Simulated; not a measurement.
# Ge2H4O: results and run times by method

Ge2H4O (SMILES [O]1[GeH2][GeH2]1) has 7 atoms, and is taken here as neutral and with spin multiplicity 1. A run at the CCSD(T)/def2-TZVPP level (183 basis functions) took 1.8 min, on 2 threads of an Arm Neoverse V1. Every run below took under five minutes.

Neighbour distances: Ge–Ge 2.31 Å, Ge–O 1.83 Å, Ge–H 1.53 Å. Single points, run with an electronic-structure code. Each run used 2 threads of an Arm Neoverse V1.

| Method | Basis | Energy (hartree) | Correlation energy (hartree) | HOMO–LUMO gap (eV) | Dipole (D) | Wall time | Notes |
| --- | --- | --- | --- | --- | --- | --- | --- |
| LDA | def2-TZVPP (183 functions) | −4224.77604 | – | 3.82 | – | 1.5 s |  |
| BLYP-D4 | def2-TZVPP (183 functions) | −4231.76012 | – | 3.79 | – | 2.4 s |  |
| B97M-V | def2-TZVPP (183 functions) | −4230.85876 | – | 4.31 | – | 11 s |  |
| r²SCAN-D4 | def2-TZVPP (183 functions) | −4231.60149 | – | 4.28 | 1.84 | 6.0 s | also forces |
| HSE06-D4 | def2-TZVPP (183 functions) | −4231.04731 | – | 4.97 | – | 4.2 s |  |
| PBE0-D4 | def2-TZVPP (183 functions) | −4231.04996 | – | 5.73 | – | 3.8 s |  |
| ωB97X-V | def2-TZVPP (183 functions) | −4231.24449 | – | 9.88 | – | 10 s |  |
| B2PLYP | def2-TZVPP (183 functions) | −4230.86583 | – | – | – | 7.0 s | 19 frozen orbitals |
| MP2 | def2-QZVPP (355 functions) | −4229.32321 | −1.30025 | – | – | 27 s | 19 frozen orbitals |
| RPA@PBE | def2-TZVPP (183 functions) | −4229.03971 | −1.18078 | – | – | 7.0 s | 19 frozen orbitals |
| CCSD(T) | def2-TZVPP (183 functions) | −4228.72915 | −0.79448 | – | – | 1.8 min | 19 frozen orbitals |

With matching settings and hardware, B2PLYP/def2-TZVPP took about 4.7 times as long as LDA/def2-TZVPP, RPA@PBE/def2-TZVPP about 4.7 times and CCSD(T)/def2-TZVPP about 73 times. No ratio to LDA/def2-TZVPP is drawn for r²SCAN-D4/def2-TZVPP or MP2/def2-QZVPP, since the runs differ in settings.

The CCSD(T)/def2-TZVPP run was launched with `dft run in.yaml --threads 2 --pin off --events-out ev --progress --plain --max-ram 4352MiB`.

Each time is the wall time of a single run on a shared host, where other jobs can slow it. The program was a development build of December 2026, and later builds may differ in speed. Unless noted, its times include a search for a lower state from other starts. Results belong to these settings; their convergence is not shown here.
